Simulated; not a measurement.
The cost of calculations on MoH3O4Cl

MoH3O4Cl has 9 atoms, and is taken here as neutral and with spin multiplicity 1. A run at the r²SCAN-D4/def2-SVP level (120 basis functions) needed 3.3 s, on 2 threads of an Arm Neoverse V2. Every run below took under ten seconds.

Neighbour distances: Mo–Cl 3.01 Å, Mo–O 1.64 to 1.76 Å, Cl–H 1.29 Å, O–H 0.96 Å. Single points, run with an electronic-structure code. Each run used 2 threads of an Arm Neoverse V2.

Method     Basis                     Energy (hartree)  HOMO–LUMO gap (eV)  Wall time  Notes
r²SCAN-D4  def2-SVP (120 functions)  −830.73223        5.49                3.3 s      no search from other starts; core potential
HF         STO-3G (59 functions)     −4687.74812       –                   0.58 s

No cost ratio is given, since the runs differ in settings.

The r²SCAN-D4/def2-SVP run was launched with:
    dft run input.yaml --threads 2 --pin off --max-ram 5220MiB --events-out events.jsonl --progress --plain --runs-dir runs

Times are wall-clock times, each measured once on a host shared with other jobs, which makes it rough. The times of the program are those of a development build of December 2026. Unless noted, its times include a search for a lower state from other starts. Results belong to these settings; their convergence is not shown here.
